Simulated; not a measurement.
# How long does CCSD(T) take for BNOF?

BNOF (SMILES [O-]N=BF) has 4 atoms, and is taken here with a charge of −1 and with spin multiplicity 1. A run at the CCSD(T)/def2-TZVPPD level (154 basis functions) needed 1.7 min, on 1 thread of an AMD EPYC (Zen 3). Every run below took under five minutes.

Neighbour distances: N–O 1.30 Å, B–F 1.37 Å, B–N 1.25 Å. Single points, computed with an electronic-structure code. Each run used 1 thread of an AMD EPYC (Zen 3).
- r²SCAN-D4 (def2-SVPD, 86 functions; no search from other starts): 3.6 s; energy −254.35943 hartree
- HF (STO-3G, 20 functions): 0.48 s; energy −249.77225 hartree

No cost ratio is given, since the runs differ in settings.

Another geometry was used too. Neighbour distances: N–O 1.27 Å, B–F 1.37 Å, B–N 1.27 Å. Single point, run with an electronic-structure code. Settings: def2-TZVPPD (154 functions). CCSD(T) (4 frozen orbitals) took 1.7 min on 1 thread of an AMD EPYC (Zen 3). Result: energy −254.32639 hartree, correlation energy −0.84389 hartree.

The CCSD(T)/def2-TZVPPD run was launched with `dft run input.yaml --threads 1 --pin off --max-ram 2610MiB --events-out events.jsonl --progress --plain --runs-dir runs`.

Each time is the wall time of a single run on a host shared with other jobs, which makes it rough. The program was a development build of December 2026, and later builds may differ in speed. Unless noted, its times include a search for a lower state from other starts. The results hold for the settings shown, and need not be converged.
